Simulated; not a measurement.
CH6AlNO2 at 8 levels of theory: results, times and hardware

CH6AlNO2 (SMILES N[CH2][Al]([OH])[OH]) has 11 atoms, and is taken here as neutral and with spin multiplicity 1. A run at the CCSD(T)/def2-TZVPP level (250 basis functions) took 2.5 min, on 4 threads of an Arm Neoverse V1. Every run below took under five minutes.

Neighbour distances include: Al–O 1.69 Å, Al–C 1.97 Å, C–N 1.47 Å, O–H 0.95 to 0.96 Å. Single points, run with an electronic-structure code. Each run used 4 threads of an Arm Neoverse V1.

Method     Basis                       Energy (hartree)  Correlation energy (hartree)  HOMO–LUMO gap (eV)  Dipole (D)  Wall time  Notes
PBE-D4     def2-TZVPP (250 functions)  −489.16140        –                             4.47                3.32        2.4 s      also forces
r²SCAN-D4  def2-TZVPP (250 functions)  −489.42187        –                             5.27                3.36        4.3 s      also forces
B3LYP-D4   def2-TZVPP (250 functions)  −489.61568        –                             6.20                3.44        4.1 s      also forces
PBE0-D4    def2-TZVPP (250 functions)  −489.19153        –                             6.75                –           2.6 s
ωB97X-V    def2-TZVPP (250 functions)  −489.45345        –                             11.09               –           7.5 s
B2PLYP     def2-TZVPP (250 functions)  −489.28609        –                             –                   –           4.9 s      9 frozen orbitals
MP2        def2-QZVPP (478 functions)  −488.72697        −1.02444                      –                   –           20 s       9 frozen orbitals
CCSD(T)    def2-TZVPP (250 functions)  −488.69487        −1.01212                      –                   –           2.5 min    9 frozen orbitals

At the same numerical settings on the same kind of machine, r²SCAN-D4/def2-TZVPP took about 1.8 times as long as PBE-D4/def2-TZVPP, and B3LYP-D4/def2-TZVPP about 1.7 times. No ratio to PBE-D4/def2-TZVPP is drawn for the other higher levels, since the runs differ in settings.

The CCSD(T)/def2-TZVPP run was launched with:
    dft run in.yaml --threads 4 --pin off --events-out ev --progress --plain --max-ram 10444MiB

Times are wall-clock times, each measured once on a shared host, where other jobs can slow it. The program was a development build of December 2026, and later builds may differ in speed. Unless noted, its times include a search for a lower state from other starts. The results hold for the settings shown, and need not be converged.
